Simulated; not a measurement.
# Timings for Tl3B: PBE and r²SCAN

The system is a crystal of composition Tl3B. A run at the r²SCAN level (8 atoms, 12×12×2 k mesh) needed 48 s, on 1 thread of an Arm Neoverse V1. Every run below took under five minutes.

Starting cell: 8 atoms, space group P6_3/mmc, edges of 7.189, 7.189 and 5.753 Å, angles of 90°, 90° and 120°, 32.19 Å³ per atom. Relaxation of cell and atoms, computed with an electronic-structure code. Settings: plane waves to 420 eV with PAW; a 3×3×3 k mesh; no spin polarisation. PBE took 82 s on 1 thread of an Arm Neoverse V1. Result: relaxed volume 26.68 Å³/atom, no gap.

Another cell: 8 atoms, space group P6_3/mmc, edges of 3.871, 3.871 and 15.746 Å, angles of 90°, 90° and 120°, 25.55 Å³ per atom. Single point with forces and stress, run with an electronic-structure code. Settings: plane waves to 500 eV with PAW; a 12×12×2 k mesh; no spin polarisation. r²SCAN took 48 s on 1 thread of an Arm Neoverse V1. Result: no gap, pressure −1.2 GPa, largest force 0.056 eV/Å.

The r²SCAN run was launched with `dft run input.yaml --threads 1 --pin off --max-ram 2560MiB --backend cpu --events-out ev --progress --plain --runs-dir out`.

Times are wall-clock times, each measured once on a shared host, where other jobs can slow it. The times of the program are those of a development build of December 2026. The results hold for the settings shown, and need not be converged.
